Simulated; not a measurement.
# CH5AlO at 4 levels of theory: results, times and hardware

CH5AlO (SMILES [CH3][Al][OH2+]) has 8 atoms, and is taken here with a charge of +1 and with spin multiplicity 2. A run at the CCSD(T)/def2-SVP level (71 basis functions) took 3.6 s, on 2 threads of an Arm Neoverse V2.

Neighbour distances: Al–O 1.97 Å, Al–C 1.96 Å, O–H 0.97 Å, C–H 1.09 Å. Single points, computed with an electronic-structure code. Settings: unrestricted. Hardware for each run: 2 threads of an Arm Neoverse V2.

| Method | Basis | Energy (hartree) | Correlation energy (hartree) | Wall time | Notes |
| --- | --- | --- | --- | --- | --- |
| PBE0 | def2-TZVPD (165 functions) | −358.31962 | – | 5.1 s | also forces |
| MP2 | def2-TZVPP (174 functions) | −357.86941 | −0.47371 | 2.3 s | 7 frozen orbitals |
| CCSD(T) | def2-SVP (71 functions) | −357.59064 | −0.41848 | 3.6 s | 7 frozen orbitals |

No ratio to PBE0/def2-TZVPD is drawn for MP2/def2-TZVPP or CCSD(T)/def2-SVP, since the runs differ in settings.

Another geometry was used too. Neighbour distances: Al–O 1.86 Å, Al–C 1.98 Å, O–H 0.98 Å, C–H 1.09 to 1.10 Å. Single point, computed with an electronic-structure code. Settings: def2-SVP (71 functions); unrestricted; no search from other starts. r²SCAN-D4 took 1.9 s on 2 threads of an Arm Neoverse V2. Result: energy −358.24947 hartree.

The CCSD(T)/def2-SVP run was launched with `dft run input.yaml --threads 2 --pin off --max-ram 4350MiB --events-out events.jsonl --progress --plain --runs-dir runs`.

Each time is the wall time of a single run on a host shared with other jobs, which makes it rough. The program was a development build of December 2026, and later builds may differ in speed. Unless noted, its times include a search for a lower state from other starts. The results hold for the settings shown, and need not be converged.
